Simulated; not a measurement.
# Timings for CaSiH3F: PBE0 and CCSD(T)

CaSiH3F has 6 atoms, and is taken here as neutral and with spin multiplicity 1. A run at the CCSD(T)/def2-TZVPP level (151 basis functions) needed 25 s, on 2 threads of an Arm Neoverse V1. Every run below took under a minute.

Neighbour distances: Ca–F 2.32 Å, Si–F 1.67 Å, Si–H 1.47 Å. Single points, computed with an electronic-structure code. Hardware for each run: 2 threads of an Arm Neoverse V1.

| Method | Basis | Energy (hartree) | Correlation energy (hartree) | HOMO–LUMO gap (eV) | Dipole (D) | Wall time | Notes |
| --- | --- | --- | --- | --- | --- | --- | --- |
| PBE0 | def2-TZVPD (146 functions) | −1068.39918 | – | 2.50 | 4.12 | 3.3 s | also forces |
| CCSD(T) | def2-TZVPP (151 functions) | −1067.61967 | −0.64608 | – | – | 25 s | 11 frozen orbitals |

No ratio is drawn from the two times, since the runs differ in settings.

The CCSD(T)/def2-TZVPP run was launched with `dft run input.yaml --threads 2 --pin off --max-ram 4350MiB --events-out events.jsonl --progress --plain --runs-dir runs`.

Times are wall-clock times, each measured once on a shared host, where other jobs can slow it. The program was a development build of December 2026, and later builds may differ in speed. Unless noted, its times include a search for a lower state from other starts. Results belong to these settings; their convergence is not shown here.
